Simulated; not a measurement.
# What HF and r²SCAN cost for GaBSnSiH4

GaBSnSiH4 has 8 atoms, and is taken here as neutral and with spin multiplicity 1. A run at the r²SCAN-D4/def2-SVP level (110 basis functions) took 1.2 s, on 2 threads of an Intel Xeon 6975P-C (Granite Rapids).

Neighbour distances: Ga–Sn 2.90 Å, Sn–Si 2.55 Å, B–Si 1.94 Å, B–H 1.18 Å. No bond of normal length joins GaBSnSiH2, H and H, which come within 2.31 Å. Single points, run with an electronic-structure code. Each one ran with 2 threads of an Intel Xeon 6975P-C (Granite Rapids).

| Method | Basis | Energy (hartree) | HOMO–LUMO gap (eV) | Wall time | Notes |
| --- | --- | --- | --- | --- | --- |
| r²SCAN-D4 | def2-SVP (110 functions) | −2455.42924 | 1.48 | 1.2 s | no search from other starts; core potential |
| HF | STO-3G (63 functions) | −8176.15713 | – | 4.8 s |  |

No ratio is drawn from the two times, since the runs differ in settings.

The r²SCAN-D4/def2-SVP run was launched with `dft run input.yaml --threads 2 --pin off --max-ram 4350MiB --events-out events.jsonl --progress --plain --runs-dir runs`.

Times are wall-clock times, each measured once on a host shared with other jobs, which makes it rough. The times of the program are those of a development build of December 2026. Unless noted, its times include a search for a lower state from other starts. Results belong to these settings; their convergence is not shown here.
